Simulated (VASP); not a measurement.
Cu6Al at 2 levels of theory: results, times and hardware

The system is a crystal of composition Cu6Al. A run at the r²SCAN level (7 atoms, 8×8×8 k mesh) needed 14 min in VASP, with 1 MPI rank on an AMD EPYC (Zen 5).

Cell: 7 atoms, space group Fm-3m, edges of 5.106 Å, angles of 60°, 13.45 Å³ per atom. Single points, computed with VASP 6.6.1. Settings: an 8×8×8 k mesh; no spin polarisation.

Method  Basis                 Gap (eV)  Pressure (GPa)  Wall time  Hardware
PBE     PAW (Al, Cu), 520 eV  none      −0.2            5.9 min    1 MPI rank, Intel Xeon Platinum 8259CL (Cascade Lake)
r²SCAN  PAW (Al, Cu), 660 eV  none      −4.6            14 min     1 MPI rank, AMD EPYC (Zen 5)

No ratio is drawn from the two times, since the runs differ in hardware and settings. The time of r²SCAN includes a first step with PBE, which took 3.0 min.

Each step of the r²SCAN run was launched with:
    mpirun -np 1 vasp_std > vasp.out

Each time is the wall time of a single run on a shared host, where other jobs can slow it. Results belong to these settings; their convergence is not shown here.
